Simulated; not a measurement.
# PtGa2Cl4: results and run times by method

The system is a crystal of composition PtGa2Cl4. A run at the r²SCAN level (7 atoms, 4×4×8 k mesh) needed 9.0 s, on 1 thread of an AMD EPYC 9R45 (Zen 5). Every run below took under ten seconds.

Cell: 7 atoms, space group P4/mmm, edges of 6.982, 6.982 and 4.010 Å, angles of 90°, 27.92 Å³ per atom. Single points, computed with an electronic-structure code. Settings: a 4×4×8 k mesh; no spin polarisation. Hardware for each run: 1 thread of an AMD EPYC 9R45 (Zen 5).
- PBE (plane waves to 420 eV with PAW; started from an earlier run; also analysis of states): 6.0 s; gap 1.10 eV
- r²SCAN (plane waves to 500 eV with PAW; also forces and stress): 9.0 s; gap 1.37 eV, pressure −0.9 GPa, largest force 0.100 eV/Å

No cost ratio is given, since the runs differ in settings.

The r²SCAN run was launched with `dft run input.yaml --threads 1 --pin off --max-ram 2560MiB --backend cpu --events-out ev --progress --plain --runs-dir out`.

Times are wall-clock times, each measured once on a shared host, where other jobs can slow it. The times of the program are those of a development build of December 2026. Gaps are read on the k mesh, which can miss the band edges. Results belong to these settings; their convergence is not shown here.
